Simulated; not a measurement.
Timings for Si2As: PBE and r²SCAN

The system is a crystal of composition Si2As. A run at the r²SCAN level (6 atoms, 12×12×12 k mesh) needed 73 s, on 1 thread of an Intel Xeon Platinum 8375C (Ice Lake). Every run below took under five minutes.

Cell: 6 atoms, space group R-3m, edges of 12.116 Å, angles of 17.9°, 24.38 Å³ per atom. Single points, computed with an electronic-structure code. Settings: a 12×12×12 k mesh; no spin polarisation. Each run used 1 thread of an Intel Xeon Platinum 8375C (Ice Lake).

Method  Basis        Gap (eV)  Pressure (GPa)  Largest force (eV/Å)  Wall time  Notes
PBE     PAW, 420 eV  0.86      –               –                     58 s       started from an earlier run; also bands on a path
r²SCAN  PAW, 500 eV  1.10      −1.6            0.265                 73 s       also forces and stress

No ratio is drawn from the two times, since the runs differ in settings.

The r²SCAN run was launched with:
    dft run input.yaml --threads 1 --pin off --max-ram 2560MiB --backend cpu --events-out ev --progress --plain --runs-dir out

Each time is the wall time of a single run on a shared host, where other jobs can slow it. The times of the program are those of a development build of December 2026. Gaps are read on the k mesh, which can miss the band edges. Results belong to these settings; their convergence is not shown here.
